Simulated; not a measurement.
# How long does CCSD(T) take for Na2Te?

Na2Te has 3 atoms, and is taken here with a charge of −1 and with spin multiplicity 2. A run at the CCSD(T)/def2-TZVPD level (129 basis functions) finished in 36 s, on 4 threads of an Arm Neoverse V2, building on an earlier run. Every run below took under a minute.

Neighbour distances: Na–Te 2.75 Å. Single points, run with an electronic-structure code. Settings: def2-TZVPD (129 functions); unrestricted; core potential. Hardware for each run: 4 threads of an Arm Neoverse V2.
- PBE-D4 (no search from other starts; started from an earlier run): 2.1 s; energy −592.47823 hartree
- r²SCAN-D4 (no search from other starts; started from an earlier run): 5.5 s; energy −592.75857 hartree
- PBE0-D4: 17 s; energy −592.52267 hartree
- CCSD(T) (6 frozen orbitals; no search from other starts; started from an earlier run): 36 s; energy −591.62227 hartree, correlation energy −0.81899 hartree

No ratio to PBE-D4 is drawn for r²SCAN-D4, PBE0-D4 or CCSD(T), because of different settings or a start from an earlier run. The highest filled level lies above zero in at least one run, where the extra charge is then held only by the finite basis.

The CCSD(T) run was launched with `dft run in.yaml --threads 4 --pin off --events-out ev --progress --plain --max-ram 3916MiB`.

Each time is the wall time of a single run on a shared host, where other jobs can slow it. The program was a development build of December 2026, and later builds may differ in speed. Unless noted, its times include a search for a lower state from other starts. Results belong to these settings; their convergence is not shown here.
